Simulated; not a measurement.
# WB17N18 at 3 levels of theory: results, times and hardware

The system is a supercell of composition WB17N18 with a charge of +1 per cell. A run at the HSE06 level (36 atoms, 1×1×1 shifted k mesh) finished in 42 s, on 8 threads of an Arm Neoverse V1, building on an earlier run. Every run below took under a minute.

Cell: 36 atoms, edges of 7.465, 7.465 and 6.495 Å, angles of 90°, 90° and 120°, 8.71 Å³ per atom. Single points with forces, run with an electronic-structure code. Settings: a 1×1×1 shifted k mesh; spin-polarised; total moment held. Hardware for each run: 8 threads of an Arm Neoverse V1.

| Method | Basis | Gap (eV) | Largest force (eV/Å) | Net moment (μB) | Wall time | Notes |
| --- | --- | --- | --- | --- | --- | --- |
| PBE | PAW (an earlier set), 550 eV | 0.90 | 0.027 | 2.00 | 6.8 s |  |
| r²SCAN | PAW (an earlier set), 500 eV | 1.51 | 0.501 | 2.00 | 10 s |  |
| HSE06 | PAW (an earlier set), 420 eV | 2.39 | 0.722 | 2.00 | 42 s | started from an earlier run; also populations, field gradients and analysis of states |

No ratio to PBE is drawn for r²SCAN or HSE06, since the runs differ in settings.

The HSE06 run was launched with `dft run input.yaml --threads 8 --pin off --max-ram 19783MiB --backend cpu --events-out ev --progress --plain --runs-dir out`.

Times are wall-clock times, each measured once on a host shared with other jobs, which makes it rough. The program was a development build of December 2026, and later builds may differ in speed. With spin, its times can include a search for a lower state. Gaps lie between the cell's highest filled and lowest empty level on the k mesh. The 1×1×1 mesh is coarse, and a denser one would cost more. Results belong to these settings; their convergence is not shown here.
